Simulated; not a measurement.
Timings for Sr2O3: PBE, CCSD(T) and more

Sr2O3 has 5 atoms, and is taken here with a charge of −1 and with spin multiplicity 2. A run at the CCSD(T)/def2-SVPD level (121 basis functions) finished in 1.7 min, on 4 threads of an Arm Neoverse V1, building on an earlier run.

Neighbour distances: Sr–Sr 3.29 Å, Sr–O 2.16 to 2.45 Å. Single points, run with an electronic-structure code. Settings: unrestricted; no search from other starts; core potential; started from an earlier run. Each run used 4 threads of an Arm Neoverse V1.

Method     Basis                       Energy (hartree)  Correlation energy (hartree)  Wall time  Notes
PBE-D4     def2-TZVPD (186 functions)  −287.07122        –                             14 s       also forces
r²SCAN-D4  def2-TZVPD (186 functions)  −287.21106        –                             26 s
B3LYP-D4   def2-TZVPD (186 functions)  −287.31917        –                             12 s
HSE06-D4   def2-TZVPD (186 functions)  −287.01241        –                             12 s
PBE0-D4    def2-TZVPD (186 functions)  −287.02533        –                             14 s
CCSD(T)    def2-SVPD (121 functions)   −286.02621        −0.86810                      1.7 min    3 frozen orbitals

No ratio to PBE-D4/def2-TZVPD is drawn for the higher levels, since the runs differ in settings. The highest filled level lies above zero in at least one run, where the extra charge is then held only by the finite basis.

The CCSD(T)/def2-SVPD run was launched with:
    dft run in.yaml --threads 4 --pin off --events-out ev --progress --plain --max-ram 3916MiB

Each time is the wall time of a single run on a shared host, where other jobs can slow it. The times of the program are those of a development build of December 2026. The results hold for the settings shown, and need not be converged.
